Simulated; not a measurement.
# Timings for C2H4BrNO: LDA, CCSD(T) and more

C2H4BrNO (SMILES CN=C(O)Br) has 9 atoms, and is taken here as neutral and with spin multiplicity 1. A run at the CCSD(T)/def2-TZVPP level (228 basis functions) needed 3.0 min, on 4 threads of an Arm Neoverse V2.

Neighbour distances include: C–Br 1.91 Å, C–O 1.33 Å, C–N 1.24 to 1.44 Å, O–H 0.97 Å. Single points, computed with an electronic-structure code. Each one ran with 4 threads of an Arm Neoverse V2.

| Method | Basis | Energy (hartree) | Correlation energy (hartree) | HOMO–LUMO gap (eV) | Dipole (D) | Wall time | Notes |
| --- | --- | --- | --- | --- | --- | --- | --- |
| LDA | def2-TZVPP (228 functions) | −2777.57587 | – | 5.41 | – | 1.1 s |  |
| revPBE-D4 | def2-TZVPP (228 functions) | −2782.57059 | – | 5.48 | – | 1.8 s |  |
| B97M-V | def2-TZVPP (228 functions) | −2782.33380 | – | 6.16 | – | 8.5 s |  |
| r²SCAN-D4 | def2-TZVPP (228 functions) | −2782.70280 | – | 6.05 | 1.27 | 4.4 s | also forces |
| CAM-B3LYP-D4 | def2-TZVPP (228 functions) | −2782.86654 | – | 10.16 | – | 3.8 s |  |
| HSE06-D4 | def2-TZVPP (228 functions) | −2782.29318 | – | 7.01 | – | 3.9 s |  |
| PBE0-D4 | def2-TZVPP (228 functions) | −2782.29942 | – | 7.79 | – | 4.6 s |  |
| PBE-QIDH | def2-TZVPP (228 functions) | −2781.95101 | – | – | – | 6.0 s | 13 frozen orbitals |
| MP2 | def2-QZVPP (437 functions) | −2781.34005 | −1.42164 | – | – | 27 s | 13 frozen orbitals |
| RPA@PBE | def2-TZVPP (228 functions) | −2781.41174 | −1.61481 | – | – | 4.5 s | 13 frozen orbitals |
| CCSD(T) | def2-TZVPP (228 functions) | −2780.97175 | −1.11214 | – | – | 3.0 min | 13 frozen orbitals |

On like hardware and at like settings, PBE-QIDH/def2-TZVPP took about 5.7 times as long as LDA/def2-TZVPP, RPA@PBE/def2-TZVPP about 4.2 times and CCSD(T)/def2-TZVPP about 170 times. No ratio to LDA/def2-TZVPP is drawn for r²SCAN-D4/def2-TZVPP or MP2/def2-QZVPP, since the runs differ in settings.

The CCSD(T)/def2-TZVPP run was launched with `dft run in.yaml --threads 4 --pin off --events-out ev --progress --plain --max-ram 10444MiB`.

Times are wall-clock times, each measured once on a host shared with other jobs, which makes it rough. The program was a development build of December 2026, and later builds may differ in speed. Unless noted, its times include a search for a lower state from other starts. The results hold for the settings shown, and need not be converged.
